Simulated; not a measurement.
# What PBE and PBE0 cost for C7H14N2O3S

C7H14N2O3S has 27 atoms, and is taken here with a charge of −1 and with spin multiplicity 2. A run at the PBE0-D4/def2-SVP level (256 basis functions) needed 24 s, on 4 threads of an Arm Neoverse V1. Every run below took under a minute.

Neighbour distances include: S–O 1.50 to 1.52 Å, C–S 1.81 Å, C–N 1.34 to 1.47 Å, C–C 1.38 to 1.52 Å. No bond of normal length joins C6H11N2 and CH3O3S, which come within 2.05 Å. Single points, computed with an electronic-structure code. Settings: def2-SVP (256 functions); unrestricted; no search from other starts. Each run used 4 threads of an Arm Neoverse V1.

| Method | Energy (hartree) | Wall time | Notes |
| --- | --- | --- | --- |
| PBE-D4 | −1007.00906 | 13 s | started from an earlier run |
| PBE0-D4 | −1007.06708 | 24 s |  |
| r²SCANh-D4 | −1007.47840 | 27 s | started from an earlier run |

No ratio to PBE-D4 is drawn for PBE0-D4 or r²SCANh-D4, because of different settings or a start from an earlier run. The highest filled level lies above zero in at least one run, where the extra charge is then held only by the finite basis.

The PBE0-D4 run was launched with `dft run in.yaml --threads 4 --pin off --events-out ev --progress --plain --max-ram 6963MiB`.

Times are wall-clock times, each measured once on a host shared with other jobs, which makes it rough. The times of the program are those of a development build of December 2026. Results belong to these settings; their convergence is not shown here.
